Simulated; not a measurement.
# Timings for AgCu3: PBE and r²SCAN

The system is a crystal of composition AgCu3. A run at the r²SCAN level (4 atoms, 10×10×10 k mesh) needed 1.7 min, on 1 thread of an Arm Neoverse N1. Every run below took under five minutes.

Cell: 4 atoms, space group I4/mmm, edges of 3.773, 3.773 and 4.616 Å, angles of 114.1°, 114.1° and 90°, 13.41 Å³ per atom. Single points with forces, stress, Bader charges and fields on a grid, run with an electronic-structure code. Settings: plane waves to 500 eV with PAW; a 10×10×10 k mesh; no spin polarisation. Hardware for each run: 1 thread of an Arm Neoverse N1.
- PBE: 81 s; no gap, pressure 0.5 GPa
- r²SCAN: 1.7 min; no gap, pressure −4.7 GPa

No cost ratio is given, since the runs differ in settings.

The r²SCAN run was launched with `dft run input.yaml --threads 1 --pin off --max-ram 2560MiB --backend cpu --events-out ev --progress --plain --runs-dir out`.

Times are wall-clock times, each measured once on a shared host, where other jobs can slow it. The times of the program are those of a development build of December 2026. The results hold for the settings shown, and need not be converged.
